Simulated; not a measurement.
How long does CCSD(T) take for CH3ClF2OSi?

CH3ClF2OSi (SMILES OC(F)(F)[SiH2]Cl) has 9 atoms, and is taken here as neutral and with spin multiplicity 1. A run at the CCSD(T)/def2-TZVPP level (250 basis functions) finished in 4.0 min, on 4 threads of an Arm Neoverse V1. Every run below took under five minutes.

Neighbour distances include: Si–Cl 2.04 Å, Si–C 1.93 Å, C–F 1.37 Å, C–O 1.35 Å. Single points, run with an electronic-structure code. Each run used 4 threads of an Arm Neoverse V1.

Method     Basis                       Energy (hartree)  Correlation energy (hartree)  HOMO–LUMO gap (eV)  Dipole (D)  Wall time  Notes
PBE-D4     def2-TZVPP (250 functions)  −1064.08566       –                             6.63                0.86        2.7 s      also forces
r²SCAN-D4  def2-TZVPP (250 functions)  −1064.53818       –                             7.36                0.87        5.5 s      also forces
B3LYP-D4   def2-TZVPP (250 functions)  −1064.77685       –                             8.57                0.84        5.5 s      also forces
PBE0-D4    def2-TZVPP (250 functions)  −1064.14988       –                             9.01                –           3.6 s
ωB97X-V    def2-TZVPP (250 functions)  −1064.51569       –                             13.54               –           8.5 s
B2PLYP     def2-TZVPP (250 functions)  −1064.29323       –                             –                   –           6.5 s      14 frozen orbitals
MP2        def2-QZVPP (458 functions)  −1063.35138       −1.31039                      –                   –           22 s       14 frozen orbitals
CCSD(T)    def2-TZVPP (250 functions)  −1063.28739       −1.28183                      –                   –           4.0 min    14 frozen orbitals

At the same numerical settings on the same kind of machine, r²SCAN-D4/def2-TZVPP took about 2.0 times as long as PBE-D4/def2-TZVPP, and B3LYP-D4/def2-TZVPP about 2.0 times. No ratio to PBE-D4/def2-TZVPP is drawn for the other higher levels, since the runs differ in settings.

The CCSD(T)/def2-TZVPP run was launched with:
    dft run in.yaml --threads 4 --pin off --events-out ev --progress --plain --max-ram 10444MiB

Each time is the wall time of a single run on a shared host, where other jobs can slow it. The program was a development build of December 2026, and later builds may differ in speed. Unless noted, its times include a search for a lower state from other starts. Results belong to these settings; their convergence is not shown here.
